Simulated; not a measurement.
# The cost of calculations on CH5FSi2

CH5FSi2 has 9 atoms, and is taken here as neutral and with spin multiplicity 1. A run at the r²SCAN-D4/def2-SVP level (89 basis functions) needed 1.6 s, on 1 thread of an Intel Xeon Platinum 8488C (Sapphire Rapids). Every run below took under ten seconds.

Neighbour distances: Si–F 1.61 Å, Si–C 1.76 Å, Si–H 1.45 to 1.46 Å, C–H 1.08 Å. No bond of normal length joins CH2Si and SiH3F, which come within 2.75 Å. Single points, computed with an electronic-structure code. Each one ran with 1 thread of an Intel Xeon Platinum 8488C (Sapphire Rapids).
- r²SCAN-D4 (def2-SVP, 89 functions; no search from other starts): 1.6 s; energy −719.45797 hartree
- HF (STO-3G, 33 functions): 0.32 s; energy −709.40564 hartree

No ratio is drawn from the two times, since the runs differ in settings.

The r²SCAN-D4/def2-SVP run was launched with `dft run input.yaml --threads 1 --pin off --max-ram 2610MiB --events-out events.jsonl --progress --plain --runs-dir runs`.

Each time is the wall time of a single run on a host shared with other jobs, which makes it rough. The times of the program are those of a development build of December 2026. Unless noted, its times include a search for a lower state from other starts. The results hold for the settings shown, and need not be converged.
